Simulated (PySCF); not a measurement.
# C5H9: results and run times by method

C5H9 (SMILES [CH-]1CCCC1) has 14 atoms, and is taken here with a charge of −1 and with spin multiplicity 1. An NMR calculation at the PBE0/pcSseg-1 level (130 basis functions) finished in 19 s in PySCF, on 1 thread of an Intel Xeon at 2.7 GHz.

Neighbour distances: C–C 1.50 to 1.55 Å, C–H 1.10 to 1.15 Å. NMR calculation, run with PySCF 2.14.0 (with in-house routines). Settings: pcSseg-1 (130 functions); density fitting. PBE0 took 19 s on 1 thread of an Intel Xeon at 2.7 GHz. Result: mean C shielding 147.5 ppm, mean H shielding 30.12 ppm, HOMO–LUMO gap 4.21 eV.

The geometry is the same as above. Single point, computed with PySCF 2.14.0 (with in-house routines). Settings: ma-def2-SVP (135 functions); density fitting; continuum solvent, diethylether. ωB97X-D3(BJ) took 14 s on 1 thread of an Intel Xeon at 2.7 GHz. Result: energy −195.92969 hartree, HOMO–LUMO gap 7.55 eV.

Times are wall-clock times, each measured once on a host shared with other jobs, which makes it rough. The results hold for the settings shown, and need not be converged.
